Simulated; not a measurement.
# The cost of calculations on C3H2AlMg

C3H2AlMg has 7 atoms, and is taken here with a charge of −1 and with spin multiplicity 1. A run at the r²SCAN-D4/def2-SVPD level (121 basis functions) needed 2.1 s, on 2 threads of an Arm Neoverse V2. Every run below took under ten seconds.

Neighbour distances include: Mg–Al 2.61 Å, Al–C 1.94 Å, Mg–C 2.15 Å, C–C 1.25 to 1.34 Å. No bond of normal length joins C3HAlMg and H, which come within 2.01 Å. Single points, run with an electronic-structure code. Each one ran with 2 threads of an Arm Neoverse V2.

| Method | Basis | Energy (hartree) | Wall time | Notes |
| --- | --- | --- | --- | --- |
| r²SCAN-D4 | def2-SVPD (121 functions) | −557.54386 | 2.1 s | no search from other starts |
| HF | STO-3G (35 functions) | −548.86524 | 0.14 s |  |

No cost ratio is given, since the runs differ in settings.

The r²SCAN-D4/def2-SVPD run was launched with `dft run input.yaml --threads 2 --pin off --max-ram 4350MiB --events-out events.jsonl --progress --plain --runs-dir runs`.

Each time is the wall time of a single run on a shared host, where other jobs can slow it. The program was a development build of December 2026, and later builds may differ in speed. Unless noted, its times include a search for a lower state from other starts. Results belong to these settings; their convergence is not shown here.
